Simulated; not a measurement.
# The cost of calculations on C2H5BSi

C2H5BSi has 9 atoms, and is taken here as neutral and with spin multiplicity 1. A run at the CCSD(T)/def2-TZVPP level (205 basis functions) needed 50 s, on 2 threads of an Arm Neoverse V2.

Neighbour distances include: Si–C 1.75 to 1.92 Å, C–C 1.74 Å, B–C 1.37 to 1.74 Å, Si–H 1.48 Å. Single points, run with an electronic-structure code. Settings: def2-TZVPP (205 functions). Hardware for each run: 2 threads of an Arm Neoverse V2.
- PBE-D4: 2.1 s; energy −393.20560 hartree
- r²SCAN-D4: 4.4 s; energy −393.40970 hartree
- B3LYP-D4: 2.5 s; energy −393.53873 hartree
- PBE0-D4: 2.7 s; energy −393.24877 hartree, HOMO–LUMO gap 6.02 eV
- ωB97M-V: 8.5 s; energy −393.42640 hartree
- CCSD(T) (8 frozen orbitals): 50 s; energy −392.80502 hartree, correlation energy −0.61013 hartree

At the same numerical settings on the same kind of machine, r²SCAN-D4 took about 2.1 times as long as PBE-D4, ωB97M-V about 4.1 times and CCSD(T) about 24 times.

The CCSD(T) run was launched with `dft run in.yaml --threads 2 --pin off --events-out ev --progress --plain --max-ram 4352MiB`.

Each time is the wall time of a single run on a shared host, where other jobs can slow it. The program was a development build of December 2026, and later builds may differ in speed. Unless noted, its times include a search for a lower state from other starts. The results hold for the settings shown, and need not be converged.
